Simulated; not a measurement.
# BGeSiH2O at 4 levels of theory: results, times and hardware

BGeSiH2O (SMILES [O-][B]=[Ge]=[SiH2]) has 6 atoms, and is taken here with a charge of −1 and with spin multiplicity 1. A run at the CCSD(T)/def2-SVPD level (121 basis functions) needed 6.0 s, on 2 threads of an Intel Xeon 6975P-C (Granite Rapids). Every run below took under ten seconds.

Neighbour distances: Ge–Si 2.25 Å, B–Ge 2.05 Å, B–O 1.23 Å, Si–H 1.51 to 1.52 Å. Single points, computed with an electronic-structure code. Each one ran with 2 threads of an Intel Xeon 6975P-C (Granite Rapids).
- PBE0 (def2-TZVPD, 192 functions; also forces): 3.6 s; energy −2467.41212 hartree, HOMO–LUMO gap 3.72 eV
- MP2 (def2-TZVPPD, 213 functions; 16 frozen orbitals): 5.7 s; energy −2465.82350 hartree, correlation energy −0.70728 hartree
- CCSD(T) (def2-SVPD, 121 functions; 16 frozen orbitals): 6.0 s; energy −2465.29671 hartree, correlation energy −0.65872 hartree

No ratio to PBE0/def2-TZVPD is drawn for MP2/def2-TZVPPD or CCSD(T)/def2-SVPD, since the runs differ in settings.

Another geometry was used too. Neighbour distances: Ge–Si 2.19 Å, B–Ge 1.98 Å, B–O 1.22 Å, Si–H 1.50 to 1.51 Å. Single point, run with an electronic-structure code. Settings: def2-SVPD (121 functions); no search from other starts. r²SCAN-D4 took 1.1 s on 2 threads of an Intel Xeon 6975P-C (Granite Rapids). Result: energy −2467.35666 hartree, HOMO–LUMO gap 2.68 eV.

The CCSD(T)/def2-SVPD run was launched with `dft run input.yaml --threads 2 --pin off --max-ram 4350MiB --events-out events.jsonl --progress --plain --runs-dir runs`.

Each time is the wall time of a single run on a shared host, where other jobs can slow it. The times of the program are those of a development build of December 2026. Unless noted, its times include a search for a lower state from other starts. The results hold for the settings shown, and need not be converged.
